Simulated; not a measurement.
# C4H3NS at 2 levels of theory: results, times and hardware

C4H3NS (SMILES N#CC#CCS) has 9 atoms, and is taken here as neutral and with spin multiplicity 1. A run at the r²SCAN-D4/def2-SVP level (103 basis functions) took 0.89 s, on 2 threads of an Intel Xeon 6975P-C (Granite Rapids). Every run below took under ten seconds.

Neighbour distances include: C–S 1.85 Å, C–N 1.15 Å, C–C 1.21 to 1.43 Å, S–H 1.33 Å. Single points, run with an electronic-structure code. Hardware for each run: 2 threads of an Intel Xeon 6975P-C (Granite Rapids).
- r²SCAN-D4 (def2-SVP, 103 functions; no search from other starts): 0.89 s; energy −606.64993 hartree
- HF (STO-3G, 37 functions): 0.12 s; energy −598.16803 hartree

No cost ratio is given, since the runs differ in settings.

The r²SCAN-D4/def2-SVP run was launched with `dft run input.yaml --threads 2 --pin off --max-ram 4350MiB --events-out events.jsonl --progress --plain --runs-dir runs`.

Times are wall-clock times, each measured once on a shared host, where other jobs can slow it. The times of the program are those of a development build of December 2026. Unless noted, its times include a search for a lower state from other starts. Results belong to these settings; their convergence is not shown here.
